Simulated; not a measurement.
# C3H9AlS: results and run times by method

C3H9AlS (SMILES CCC[S][AlH2]) has 14 atoms, and is taken here as neutral and with spin multiplicity 1. A run at the CCSD(T)/def2-TZVPP level (303 basis functions) finished in 15 min, on 4 threads of an Arm Neoverse V1.

Neighbour distances include: Al–S 2.17 Å, C–S 1.83 Å, C–C 1.52 Å, Al–H 1.58 to 1.59 Å. Single points, computed with an electronic-structure code. Each one ran with 4 threads of an Arm Neoverse V1.

| Method | Basis | Energy (hartree) | Correlation energy (hartree) | HOMO–LUMO gap (eV) | Dipole (D) | Wall time | Notes |
| --- | --- | --- | --- | --- | --- | --- | --- |
| PBE-D4 | def2-TZVPP (303 functions) | −759.97253 | – | 4.04 | 1.66 | 3.9 s | also forces |
| r²SCAN-D4 | def2-TZVPP (303 functions) | −760.31912 | – | 4.57 | 1.72 | 7.5 s | also forces |
| B3LYP-D4 | def2-TZVPP (303 functions) | −760.51664 | – | 5.47 | 1.61 | 8.0 s | also forces |
| PBE0-D4 | def2-TZVPP (303 functions) | −760.05358 | – | 5.90 | – | 4.9 s |  |
| ωB97X-V | def2-TZVPP (303 functions) | −760.31696 | – | 10.07 | – | 12 s |  |
| B2PLYP | def2-TZVPP (303 functions) | −760.08521 | – | – | – | 8.5 s | 13 frozen orbitals |
| MP2 | def2-QZVPP (581 functions) | −759.25332 | −0.84195 | – | – | 38 s | 13 frozen orbitals |
| CCSD(T) | def2-TZVPP (303 functions) | −759.27282 | −0.88538 | – | – | 15 min | 13 frozen orbitals |

With matching settings and hardware, r²SCAN-D4/def2-TZVPP took about 1.9 times as long as PBE-D4/def2-TZVPP, and B3LYP-D4/def2-TZVPP about 2.1 times. No ratio to PBE-D4/def2-TZVPP is drawn for the other higher levels, since the runs differ in settings.

The CCSD(T)/def2-TZVPP run was launched with `dft run in.yaml --threads 4 --pin off --events-out ev --progress --plain --max-ram 10444MiB`.

Times are wall-clock times, each measured once on a shared host, where other jobs can slow it. The times of the program are those of a development build of December 2026. Unless noted, its times include a search for a lower state from other starts. The results hold for the settings shown, and need not be converged.
